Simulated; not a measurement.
# What PBE and CCSDT(Q) cost for Ge2P

Ge2P has 3 atoms, and is taken here as neutral and with spin multiplicity 2. A run at the CCSDT(Q)/cc-pVDZ level (72 basis functions) took 90 s, on 1 thread of an Arm Neoverse V1. Every run below took under five minutes.

Neighbour distances: Ge–Ge 2.63 Å, Ge–P 2.23 Å. Single points, computed with an electronic-structure code. Settings: unrestricted.

| Method | Basis | Energy (hartree) | Correlation energy (hartree) | Wall time | Hardware | Notes |
| --- | --- | --- | --- | --- | --- | --- |
| PBE | cc-pVDZ (72 functions) | −4494.52535 | – | 9.0 s | 1 thread, Arm Neoverse V1 |  |
| B97M-V | cc-pVDZ (72 functions) | −4494.42480 | – | 41 s | 1 thread, Arm Neoverse V1 |  |
| r²SCAN | cc-pVDZ (72 functions) | −4495.25189 | – | 23 s | 1 thread, Arm Neoverse V1 |  |
| HF | cc-pVDZ (72 functions) | −4491.40887 | – | 9.0 s | 1 thread, Arm Neoverse V1 |  |
| B3LYP | cc-pVDZ (72 functions) | −4495.40756 | – | 6.5 s | 1 thread, Arm Neoverse V1 |  |
| HSE06 | cc-pVDZ (72 functions) | −4494.64588 | – | 7.5 s | 1 thread, Arm Neoverse V1 |  |
| PBE0 | cc-pVDZ (72 functions) | −4494.65068 | – | 7.5 s | 1 thread, Arm Neoverse V1 |  |
| B2PLYP | cc-pVDZ (72 functions) | −4494.33770 | – | 13 s | 1 thread, Arm Neoverse V1 | 33 frozen orbitals |
| MP2 | cc-pVDZ (72 functions) | −4491.66051 | −0.25165 | 8.0 s | 1 thread, Arm Neoverse V1 | 33 frozen orbitals |
| RPA@PBE | cc-pVDZ (72 functions) | −4491.80487 | −0.43898 | 15 s | 1 thread, Arm Neoverse V1 | 33 frozen orbitals |
| CCSD(T) | cc-pVDZ (72 functions) | −4491.70530 | −0.29644 | 37 s | 1 thread, Arm Neoverse V1 | 33 frozen orbitals |
| CCSD(T) | cc-pVTZ (120 functions) | −4491.92386 | −0.36021 | 16 s | 1 × NVIDIA H100 + 2 threads, AMD EPYC 7R13 (Zen 3) | 33 frozen orbitals |
| CCSDT(Q) | cc-pVDZ (72 functions) | −4491.70830 | −0.29943 | 90 s | 1 thread, Arm Neoverse V1 | 33 frozen orbitals |

No ratio to PBE/cc-pVDZ is drawn for the higher levels, because of different hardware or settings or searches for a lower state. CCSDT(Q)/cc-pVDZ lies 3.00 millihartree below CCSD(T)/cc-pVDZ.

The CCSDT(Q)/cc-pVDZ run was launched with `dft run in.yaml --threads 1 --pin off --events-out ev --progress --plain --max-ram 2393MiB`.

Each time is the wall time of a single run on a shared host, where other jobs can slow it. Other jobs may have used the GPU too. The program was a development build of December 2026, and later builds may differ in speed. Unless noted, its times include a search for a lower state from other starts. The results hold for the settings shown, and need not be converged.
